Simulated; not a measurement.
# What PBE and CCSDTQ cost for CHP2

CHP2 has 4 atoms, and is taken here as neutral and with spin multiplicity 6, which need not be its ground state. A run at the CCSDTQ/STO-3G level (24 basis functions) needed 26 s, on 1 thread of an Arm Neoverse V1. Every run below took under five minutes.

Neighbour distances: P–P 2.12 Å, C–P 1.64 Å, C–H 1.08 Å. Single points, computed with an electronic-structure code. Each run used 1 thread of an Arm Neoverse V1.

| Method | Basis | Energy (hartree) | Correlation energy (hartree) | Dipole (D) | Wall time | Notes |
| --- | --- | --- | --- | --- | --- | --- |
| PBE | cc-pVDZ (55 functions) | −720.76510 | – | – | 3.3 s | unrestricted |
| r²SCAN | cc-pVDZ (55 functions) | −721.06859 | – | 0.87 | 8.5 s | unrestricted; also forces |
| HF | cc-pVDZ (55 functions) | −719.74251 | – | – | 1.8 s | unrestricted |
| B3LYP | cc-pVDZ (55 functions) | −721.16517 | – | – | 2.7 s | unrestricted |
| HSE06 | cc-pVDZ (55 functions) | −720.81904 | – | – | 2.9 s | unrestricted |
| PBE0 | cc-pVDZ (55 functions) | −720.83496 | – | 0.82 | 3.1 s | unrestricted; also forces |
| B2PLYP | cc-pVDZ (55 functions) | −720.82589 | – | – | 3.2 s | 11 frozen orbitals; unrestricted |
| MP2 | cc-pVDZ (55 functions) | −719.98772 | −0.24521 | – | 1.7 s | 11 frozen orbitals; unrestricted; no search from other starts; also forces |
| RPA@PBE | cc-pVDZ (55 functions) | −720.18920 | −0.47551 | – | 5.5 s | 11 frozen orbitals; unrestricted |
| CCSD(T) | cc-pVDZ (55 functions) | −720.04517 | −0.30267 | – | 12 s | 11 frozen orbitals; unrestricted; also forces |
| CCSDT(Q) | cc-pVDZ (55 functions) | −720.04749 | −0.30498 | – | 74 s | 11 frozen orbitals; unrestricted |
| CCSDTQ | STO-3G (24 functions) | −711.67296 | −0.07704 | – | 26 s | 11 frozen orbitals; restricted open-shell |

No ratio to PBE/cc-pVDZ is drawn for the higher levels, because of different settings or searches for a lower state. CCSDT(Q)/cc-pVDZ lies 2.32 millihartree below CCSD(T)/cc-pVDZ.

The CCSDTQ/STO-3G run was launched with `dft run in.yaml --threads 1 --pin off --events-out ev --progress --plain --max-ram 2393MiB`.

Each time is the wall time of a single run on a host shared with other jobs, which makes it rough. The program was a development build of December 2026, and later builds may differ in speed. Unless noted, its times include a search for a lower state from other starts. The results hold for the settings shown, and need not be converged.
